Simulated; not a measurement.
# What PBE and PBE0 cost for C8H24Si9

C8H24Si9 has 41 atoms, and is taken here with a charge of +1 and with spin multiplicity 2. A run at the PBE0-D4/def2-TZVP level (725 basis functions) finished in 16 s, on one NVIDIA H100 GPU and 2 threads of an AMD EPYC 7R13 (Zen 3). Every run below took under a minute.

Neighbour distances: Si–C 1.90 to 1.91 Å, Si–H 1.51 Å, C–H 1.11 to 1.12 Å. Single points, computed with an electronic-structure code. Settings: def2-TZVP (725 functions); unrestricted; no search from other starts; density fitting. Hardware for each run: one NVIDIA H100 GPU and 2 threads of an AMD EPYC 7R13 (Zen 3).

| Method | Energy (hartree) | Wall time | Notes |
| --- | --- | --- | --- |
| PBE-D4 | −2923.13117 | 8.5 s | started from an earlier run |
| PBE0-D4 | −2923.43548 | 16 s |  |

No cost ratio is given, since the runs differ in settings.

The PBE0-D4 run was launched with `dft run in.yaml --threads 2 --pin off --events-out ev --progress --plain --max-ram 22528MiB --backend cuda --devices 0, --max-vram 18GiB`.

Times are wall-clock times, each measured once on a host shared with other jobs, which makes it rough. Other jobs may have used the GPU too. The program was a development build of December 2026, and later builds may differ in speed. The results hold for the settings shown, and need not be converged.
